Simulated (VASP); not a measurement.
# What PBE and PBE0 cost for C6H6O

The system is C6H6O in a periodic box. A run at the PBE0 level (13 atoms, 1×1×1 k mesh) finished in 5.0 min in VASP, with 1 MPI rank on an AMD EPYC (Zen 5). Every run below took under ten minutes.

Cell: 13 atoms, edges of 15.000, 14.000 and 12.000 Å, angles of 90°. Single points with forces and stress, run with VASP 6.6.1. Settings: plane waves to 520 eV with PAW (C, H, O); a 1×1×1 k mesh; no spin polarisation. Each run used 1 MPI rank on an AMD EPYC (Zen 5).
- PBE (also fields on a grid): 4.3 min; gap 4.27 eV, largest force 0.143 eV/Å
- PBE0 (PRECFOCK = Fast): 5.0 min; gap 6.18 eV, largest force 0.589 eV/Å

No ratio is drawn from the two times, since the runs differ in settings. From PBE to PBE0 the gap goes from 4.27 to 6.18 eV. The time of PBE0 includes a first step with PBE, which took 3.3 min.

Each step of the PBE0 run was launched with `mpirun -np 1 vasp_gam > vasp.out`.

Times are wall-clock times, each measured once on a host shared with other jobs, which makes it rough. Gaps lie between the cell's highest filled and lowest empty level on the k mesh. Results belong to these settings; their convergence is not shown here.
